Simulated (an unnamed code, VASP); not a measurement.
# What HSE06 cost for YZn31S31

The system is a supercell of composition YZn31S31 with a charge of −1 per cell. A run at the HSE06 level (63 atoms, 1×1×1 shifted k mesh) finished in 39 s in the unnamed code, on one NVIDIA H100 GPU and 4 threads of an AMD EPYC 7R13 (Zen 3).

Cell: 63 atoms, edges of 10.713 Å, angles of 90°, 19.51 Å³ per atom. Single point with forces, populations and analysis of states, computed with the unnamed code. Settings: plane waves to 420 eV with PAW; a 1×1×1 shifted k mesh; no spin polarisation; symmetry off. HSE06 took 39 s on one NVIDIA H100 GPU and 4 threads of an AMD EPYC 7R13 (Zen 3). Result: gap 2.04 eV, largest force 0.107 eV/Å.

The cell is the same as above. Single point with forces, stress and fields on a grid, run with VASP 6.6.1. Settings: plane waves to 400 eV with PAW (S, Y_sv, Zn); a 1×1×1 shifted k mesh; no spin polarisation; symmetry off. PBEsol result: largest force 0.104 eV/Å.

The HSE06 run was launched with `dft run in.yaml --threads 4 --pin off --max-ram 42750MiB --runs-dir r --events-out ev --progress --plain --backend cuda --devices 0, --max-vram 37GiB`.

Each time is the wall time of a single run on a shared host, where other jobs can slow it. Other jobs may have used the GPU too. The unnamed code was a development build of December 2026, and later builds may differ in speed. Gaps lie between the cell's highest filled and lowest empty level on the k mesh. The results hold for the settings shown, and need not be converged.
